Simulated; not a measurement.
# GeSi2SbH5: results and run times by method

GeSi2SbH5 has 9 atoms, and is taken here as neutral and with spin multiplicity 1. A run at the CCSD(T)/def2-SVP level (119 basis functions) needed 28 s, on 2 threads of an AMD EPYC 7R43 (Zen 3). Every run below took under a minute.

Neighbour distances include: Ge–Sb 2.45 Å, Si–Sb 2.58 Å, Ge–Si 2.73 Å, Si–Si 2.41 Å. Single points, run with an electronic-structure code. Settings: core potential. Hardware for each run: 2 threads of an AMD EPYC 7R43 (Zen 3).

| Method | Basis | Energy (hartree) | Correlation energy (hartree) | Wall time | Notes |
| --- | --- | --- | --- | --- | --- |
| MP2 | def2-TZVPP (252 functions) | −2896.25534 | −0.84760 | 18 s | 23 frozen orbitals |
| CCSD(T) | def2-SVP (119 functions) | −2895.53738 | −0.60962 | 28 s | 23 frozen orbitals |

No ratio is drawn from the two times, since the runs differ in settings.

Another geometry was used too. Neighbour distances include: Ge–Sb 2.46 Å, Si–Sb 3.05 Å, Ge–Si 2.45 Å, Si–Si 2.31 Å. Single point, computed with an electronic-structure code. Settings: def2-SVP (119 functions); no search from other starts; core potential. r²SCAN-D4 took 3.6 s on 2 threads of an AMD EPYC 7R43 (Zen 3). Result: energy −2898.81973 hartree, HOMO–LUMO gap 1.50 eV.

The CCSD(T)/def2-SVP run was launched with `dft run input.yaml --threads 2 --pin off --max-ram 4350MiB --events-out events.jsonl --progress --plain --runs-dir runs`.

Each time is the wall time of a single run on a shared host, where other jobs can slow it. The times of the program are those of a development build of December 2026. Unless noted, its times include a search for a lower state from other starts. Results belong to these settings; their convergence is not shown here.
